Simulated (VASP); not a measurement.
# What PBEsol and r²SCAN cost for NpN

The system is a crystal of composition NpN. A run at the r²SCAN level (2 atoms, 12×12×12 k mesh) finished in 5.2 min in VASP, with 1 MPI rank on an Intel Xeon Platinum 8488C (Sapphire Rapids). Every run below took under ten minutes.

Cell: 2 atoms, space group Pm-3m, edges of 2.942 Å, angles of 90°, 12.73 Å³ per atom. Single point with populations, computed with VASP 6.6.1. Settings: plane waves to 600 eV with PAW (N, Np); a 10×10×10 k mesh; spin-polarised. PBEsol took 38 s with 1 MPI rank on an Intel Xeon Platinum 8488C (Sapphire Rapids). Result: no gap, pressure −0.4 GPa, net moment 3.58 μB.

Another cell: 2 atoms, space group Pm-3m, edges of 3.030 Å, angles of 90°, 13.91 Å³ per atom. Single point with populations and fields on a grid, computed with VASP 6.6.1. Settings: plane waves to 800 eV with PAW (N, Np); a 12×12×12 k mesh; spin-polarised. r²SCAN took 5.2 min with 1 MPI rank on an Intel Xeon Platinum 8488C (Sapphire Rapids). Result: no gap, pressure −6.3 GPa, net moment 3.97 μB.

The time of r²SCAN includes a first step with PBE, which took 79 s.

Each step of the r²SCAN run was launched with `mpirun -np 1 vasp_std > vasp.out`.

Each time is the wall time of a single run on a shared host, where other jobs can slow it. Some runs may not have reached the lowest state. The results hold for the settings shown, and need not be converged.
